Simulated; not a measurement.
# How long does CCSD(T) take for ZrH2Cl2?

ZrH2Cl2 has 5 atoms, and is taken here with a charge of +1 and with spin multiplicity 2. A run at the CCSD(T)/def2-TZVPP level (168 basis functions) took 1.8 min, on 4 threads of an Arm Neoverse V2, building on an earlier run. Every run below took under five minutes.

Neighbour distances: Zr–Cl 2.32 Å, Zr–H 1.85 Å. Single points, computed with an electronic-structure code. Settings: unrestricted; core potential. Each one ran with 4 threads of an Arm Neoverse V2.

| Method | Basis | Energy (hartree) | Correlation energy (hartree) | Wall time | Notes |
| --- | --- | --- | --- | --- | --- |
| PBE-D4 | def2-TZVP (126 functions) | −968.05481 | – | 1.8 s | no search from other starts; started from an earlier run |
| r²SCAN-D4 | def2-TZVP (126 functions) | −968.37377 | – | 3.8 s | no search from other starts; started from an earlier run |
| PBE0-D4 | def2-TZVP (126 functions) | −968.08574 | – | 8.0 s |  |
| CCSD(T) | def2-TZVPP (168 functions) | −967.24807 | −0.77410 | 1.8 min | 10 frozen orbitals; no search from other starts; started from an earlier run |

No ratio to PBE-D4/def2-TZVP is drawn for r²SCAN-D4/def2-TZVP, PBE0-D4/def2-TZVP or CCSD(T)/def2-TZVPP, because of different settings or a start from an earlier run. The T1 diagnostic reaches 0.046, so coupled cluster is less dependable here than usual.

The CCSD(T)/def2-TZVPP run was launched with `dft run in.yaml --threads 4 --pin off --events-out ev --progress --plain --max-ram 3916MiB`.

Each time is the wall time of a single run on a host shared with other jobs, which makes it rough. The times of the program are those of a development build of December 2026. Unless noted, its times include a search for a lower state from other starts. The results hold for the settings shown, and need not be converged.
